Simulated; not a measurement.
# TiBr3 at 2 levels of theory: results, times and hardware

The system is a crystal of composition TiBr3. A relaxation of cell and atoms at the r²SCAN level (8 atoms, 5×5×5 k mesh) took 92 s, on 2 threads of an Arm Neoverse V1. Every run below took under ten minutes.

Starting cell: 8 atoms, space group R-3, edges of 7.250 Å, angles of 53.1°, 28.21 Å³ per atom. Relaxations of cell and atoms, run with an electronic-structure code.
- PBE (plane waves to 420 eV with PAW; 6×6×6 mesh; spin-polarised; also populations): 9.5 min on 1 thread of an Intel Xeon Platinum 8488C (Sapphire Rapids); relaxed volume 32.77 Å³/atom, no gap, net moment 2.00 μB
- r²SCAN (plane waves to 500 eV with PAW (an earlier set); 5×5×5 mesh; no spin polarisation): 92 s on 2 threads of an Arm Neoverse V1; relaxed volume 28.37 Å³/atom, no gap

No cost ratio is given, since the runs differ in hardware and settings.

The r²SCAN run was launched with `dft run input.yaml --threads 2 --pin off --max-ram 5632MiB --backend cpu --events-out ev --progress --plain --runs-dir out`.

Each time is the wall time of a single run on a shared host, where other jobs can slow it. The program was a development build of December 2026, and later builds may differ in speed. With spin, its times can include a search for a lower state. The results hold for the settings shown, and need not be converged.
